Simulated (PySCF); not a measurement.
# How long does PBE0 take for C3H11NOSi3?

C3H11NOSi3 (SMILES C#C[SiH2]N([SiH3])[SiH2]OC) has 19 atoms, and is taken here as neutral and with spin multiplicity 1. An NMR calculation at the PBE0/pcSseg-1 level (212 basis functions) took 72 s in PySCF, on 1 thread of an Arm Neoverse N1. Every run below took under five minutes.

Neighbour distances include: Si–O 1.66 Å, Si–N 1.74 to 1.75 Å, Si–C 1.84 Å, C–O 1.40 Å. NMR calculations, run with PySCF 2.14.0 (with in-house routines). Settings: pcSseg-1 (212 functions); density fitting. Each run used 1 thread of an Arm Neoverse N1.

| Method | Mean C shielding (ppm) | Mean H shielding (ppm) | HOMO–LUMO gap (eV) | Wall time | Notes |
| --- | --- | --- | --- | --- | --- |
| PBE0 | 102.4 | 26.99 | 7.24 | 72 s | also field gradients |
| WP04 | 95.4 | 27.83 | 6.55 | 68 s |  |

No cost ratio is given, since the runs differ in settings.

Times are wall-clock times, each measured once on a shared host, where other jobs can slow it. The results hold for the settings shown, and need not be converged.
